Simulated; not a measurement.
# What HF and r²SCAN cost for C2H6GaNa

C2H6GaNa has 10 atoms, and is taken here as neutral and with spin multiplicity 1. A run at the r²SCAN-D4/def2-SVP level (105 basis functions) finished in 4.8 s, on 1 thread of an Arm Neoverse V1. Every run below took under ten seconds.

Neighbour distances include: Ga–C 2.17 Å, Na–C 2.57 to 2.71 Å, C–C 1.54 Å, Na–H 1.58 to 2.41 Å. Single points, run with an electronic-structure code. Each run used 1 thread of an Arm Neoverse V1.
- r²SCAN-D4 (def2-SVP, 105 functions; no search from other starts): 4.8 s; energy −2166.42297 hartree
- HF (STO-3G, 43 functions): 3.3 s; energy −2138.84026 hartree

No ratio is drawn from the two times, since the runs differ in settings.

The r²SCAN-D4/def2-SVP run was launched with `dft run input.yaml --threads 1 --pin off --max-ram 2610MiB --events-out events.jsonl --progress --plain --runs-dir runs`.

Times are wall-clock times, each measured once on a shared host, where other jobs can slow it. The times of the program are those of a development build of December 2026. Unless noted, its times include a search for a lower state from other starts. Results belong to these settings; their convergence is not shown here.
